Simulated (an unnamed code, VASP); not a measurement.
# Cs7Ca8F24: results and run times by method

The system is a supercell of composition Cs7Ca8F24. A run at the HSE06 level (39 atoms, 1×1×1 shifted k mesh) took 44 s in the unnamed code, on one NVIDIA H100 GPU and 2 threads of an AMD EPYC 7R13 (Zen 3).

Cell: 39 atoms, edges of 8.989 Å, angles of 90°, 18.62 Å³ per atom. Single points with forces, populations and analysis of states, run with the unnamed code. Settings: a 1×1×1 shifted k mesh; no spin polarisation; symmetry off.

| Method | Basis | Gap (eV) | Largest force (eV/Å) | Wall time | Hardware |
| --- | --- | --- | --- | --- | --- |
| r²SCAN | PAW, 500 eV | none | 0.017 | 64 s | 2 threads, AMD EPYC 7R13 (Zen 3) |
| HSE06 | PAW, 420 eV | none | 0.026 | 44 s | 1 × NVIDIA H100 + 2 threads, AMD EPYC 7R13 (Zen 3) |

No cost ratio is given, since the runs differ in hardware and settings. At one k point in this cell, the results of HSE06 may be off.

The cell is the same as above. Single point with forces and stress, computed with VASP 6.6.1. Settings: plane waves to 520 eV with PAW (Ca_sv, Cs_sv, F); a 1×1×1 shifted k mesh; no spin polarisation; symmetry off; PBEsol. Result: no gap, pressure 0.1 GPa, largest force 0.016 eV/Å.

The HSE06 run was launched with `dft run in.yaml --threads 2 --pin off --max-ram 19000MiB --runs-dir r --events-out ev --progress --plain --backend cuda --devices 0, --max-vram 18GiB`.

Times are wall-clock times, each measured once on a host shared with other jobs, which makes it rough. Other jobs may have used the GPU too. The unnamed code was a development build of December 2026, and later builds may differ in speed. The 1×1×1 mesh is coarse, and a denser one would cost more. Results belong to these settings; their convergence is not shown here.
